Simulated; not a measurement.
# What HF and r²SCAN cost for GaAlSiH4F

GaAlSiH4F has 8 atoms, and is taken here with a charge of +1 and with spin multiplicity 1. A run at the r²SCAN-D4/def2-SVP level (102 basis functions) took 2.1 s, on 2 threads of an Arm Neoverse V2. Every run below took under ten seconds.

Neighbour distances: Al–Si 2.41 Å, Al–F 1.80 Å, Si–H 1.47 to 1.49 Å, Al–H 1.55 Å. No bond of normal length joins AlSiH4F and Ga, which come within 2.25 Å. Single points, run with an electronic-structure code. Hardware for each run: 2 threads of an Arm Neoverse V2.
- r²SCAN-D4 (def2-SVP, 102 functions; no search from other starts): 2.1 s; energy −2558.24196 hartree, HOMO–LUMO gap 3.67 eV
- HF (STO-3G, 45 functions): 2.8 s; energy −2525.71356 hartree

No ratio is drawn from the two times, since the runs differ in settings.

The r²SCAN-D4/def2-SVP run was launched with `dft run input.yaml --threads 2 --pin off --max-ram 4350MiB --events-out events.jsonl --progress --plain --runs-dir runs`.

Each time is the wall time of a single run on a shared host, where other jobs can slow it. The times of the program are those of a development build of December 2026. Unless noted, its times include a search for a lower state from other starts. Results belong to these settings; their convergence is not shown here.
